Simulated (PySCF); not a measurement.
# The cost of calculations on C6H7BFN

C6H7BFN (SMILES BNc1cccc(F)c1) has 16 atoms, and is taken here as neutral and with spin multiplicity 1. An NMR calculation at the PBE0/IGLO-II level (240 basis functions) finished in 34 s in PySCF, on 1 thread of an Arm Neoverse V1. Every run below took under a minute.

Neighbour distances include: C–F 1.35 Å, C–N 1.39 Å, B–N 1.39 Å, C–C 1.38 to 1.40 Å. NMR calculations, computed with PySCF 2.14.0 (with in-house routines). Settings: density fitting. Each run used 1 thread of an Arm Neoverse V1.
- BP86 (pcSseg-1, 188 functions): 38 s; mean C shielding 50.5 ppm, mean H shielding 25.16 ppm, HOMO–LUMO gap 4.02 eV
- PBE0 (IGLO-II, 240 functions): 34 s; mean C shielding 56.2 ppm, mean H shielding 25.48 ppm, HOMO–LUMO gap 5.82 eV

No ratio is drawn from the two times, since the runs differ in settings.

Times are wall-clock times, each measured once on a host shared with other jobs, which makes it rough. Results belong to these settings; their convergence is not shown here.
